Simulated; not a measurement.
# The cost of calculations on BaZr2O3

The system is a crystal of composition BaZr2O3. A run at the r²SCAN level (6 atoms, 10×10×10 k mesh) finished in 78 s, on 1 thread of an Arm Neoverse V2. Every run below took under five minutes.

Cell: 6 atoms, space group I4mm, edges of 6.974 Å, angles of 145.8°, 145.8° and 49.1°, 17.76 Å³ per atom. Single points with forces and stress, run with an electronic-structure code. Settings: a 10×10×10 k mesh; no spin polarisation. Each one ran with 1 thread of an Arm Neoverse V2.
- PBE (plane waves to 420 eV with PAW; also bands on a path, DOS, Bader charges, populations and fields on a grid): 3.6 min; no gap, pressure 0.0 GPa, largest force 0.005 eV/Å
- r²SCAN (plane waves to 500 eV with PAW): 78 s; no gap, pressure −1.7 GPa, largest force 0.167 eV/Å

No ratio is drawn from the two times, since the runs differ in settings.

The r²SCAN run was launched with `dft run input.yaml --threads 1 --pin off --max-ram 2560MiB --backend cpu --events-out ev --progress --plain --runs-dir out`.

Times are wall-clock times, each measured once on a shared host, where other jobs can slow it. The program was a development build of December 2026, and later builds may differ in speed. Results belong to these settings; their convergence is not shown here.
